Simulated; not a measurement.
# GaSiNH3 at 4 levels of theory: results, times and hardware

GaSiNH3 (SMILES [SiH3][N-][Ga]) has 6 atoms, and is taken here with a charge of −1 and with spin multiplicity 1. A run at the CCSD(T)/def2-SVPD level (106 basis functions) needed 6.9 s, on 2 threads of an Arm Neoverse V1. Every run below took under ten seconds.

Neighbour distances: Ga–N 1.76 Å, Si–N 1.67 Å, Si–H 1.52 Å. Single points, computed with an electronic-structure code. Hardware for each run: 2 threads of an Arm Neoverse V1.

| Method | Basis | Energy (hartree) | Correlation energy (hartree) | HOMO–LUMO gap (eV) | Wall time | Notes |
| --- | --- | --- | --- | --- | --- | --- |
| PBE0 | def2-TZVPD (161 functions) | −2270.54737 | – | 5.28 | 3.6 s | also forces |
| MP2 | def2-TZVPPD (190 functions) | −2269.01288 | −0.56856 | – | 3.3 s | 15 frozen orbitals |
| CCSD(T) | def2-SVPD (106 functions) | −2268.57189 | −0.54333 | – | 6.9 s | 15 frozen orbitals |

No ratio to PBE0/def2-TZVPD is drawn for MP2/def2-TZVPPD or CCSD(T)/def2-SVPD, since the runs differ in settings.

Another geometry was used too. Neighbour distances: Ga–N 1.77 Å, Si–N 1.67 Å, Si–H 1.51 Å. Single point, run with an electronic-structure code. Settings: def2-SVPD (106 functions); no search from other starts. r²SCAN-D4 took 1.7 s on 2 threads of an Arm Neoverse V1. Result: energy −2270.51793 hartree.

The CCSD(T)/def2-SVPD run was launched with `dft run input.yaml --threads 2 --pin off --max-ram 4350MiB --events-out events.jsonl --progress --plain --runs-dir runs`.

Each time is the wall time of a single run on a shared host, where other jobs can slow it. The program was a development build of December 2026, and later builds may differ in speed. Unless noted, its times include a search for a lower state from other starts. Results belong to these settings; their convergence is not shown here.
